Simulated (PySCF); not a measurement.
How long does B3LYP take for C3H10SSi2?

C3H10SSi2 (SMILES C=C[SiH2][SiH2]SC) has 16 atoms, and is taken here as neutral and with spin multiplicity 1. A run at the B3LYP/def2-SVP level (146 basis functions) took 8.4 s in PySCF, on 1 thread of an Intel Xeon Platinum 8581C (Emerald Rapids). Every run below took under a minute.

Neighbour distances include: Si–S 2.16 Å, Si–Si 2.32 Å, C–S 1.82 Å, Si–C 1.88 Å. Single point, run with PySCF 2.14.0 (with in-house routines). Settings: def2-SVP (146 functions); density fitting; continuum solvent, dimethylsulfoxide. B3LYP took 8.4 s on 1 thread of an Intel Xeon Platinum 8581C (Emerald Rapids). Result: energy −1097.17102 hartree, HOMO–LUMO gap 5.83 eV, dipole 1.86 D.

The geometry is the same as above. NMR calculation, run with PySCF 2.14.0 (with in-house routines). Settings: pcSseg-1 (173 functions); density fitting; continuum solvent, dimethylsulfoxide. KT2 took 15 s on 1 thread of an Intel Xeon Platinum 8581C (Emerald Rapids). Result: mean C shielding 93.1 ppm, mean H shielding 27.17 ppm, HOMO–LUMO gap 4.21 eV.

Times are wall-clock times, each measured once on a shared host, where other jobs can slow it. Results belong to these settings; their convergence is not shown here.
